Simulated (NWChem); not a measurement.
# Timings for CHBCl2N: HF and B3LYP

CHBCl2N (SMILES [N]=CB(Cl)Cl) has 6 atoms, and is taken here as neutral and with spin multiplicity 2. A run at the B3LYP/6-31G* level needed 55 s in NWChem, on 1 thread of an Intel Xeon Platinum 8488C (Sapphire Rapids).

Neighbour distances: B–Cl 1.70 to 1.71 Å, C–N 1.22 Å, B–C 1.61 Å, C–H 1.10 Å. Single points with forces, computed with NWChem 7.3.0. Settings: unrestricted. Each run used 1 thread of an Intel Xeon Platinum 8488C (Sapphire Rapids).
- HF (3-21G, 55 functions): 6.0 s; energy −1031.54276 hartree
- B3LYP (6-31G*; Cartesian functions): 55 s; energy −1038.71681 hartree

No ratio is drawn from the two times, since the runs differ in settings. ⟨S²⟩ of the unrestricted determinant reaches 0.96, against 0.75 for a pure spin state.

The B3LYP/6-31G* run was launched with `python run.py`.

Each time is the wall time of a single run on a shared host, where other jobs can slow it. Results belong to these settings; their convergence is not shown here.
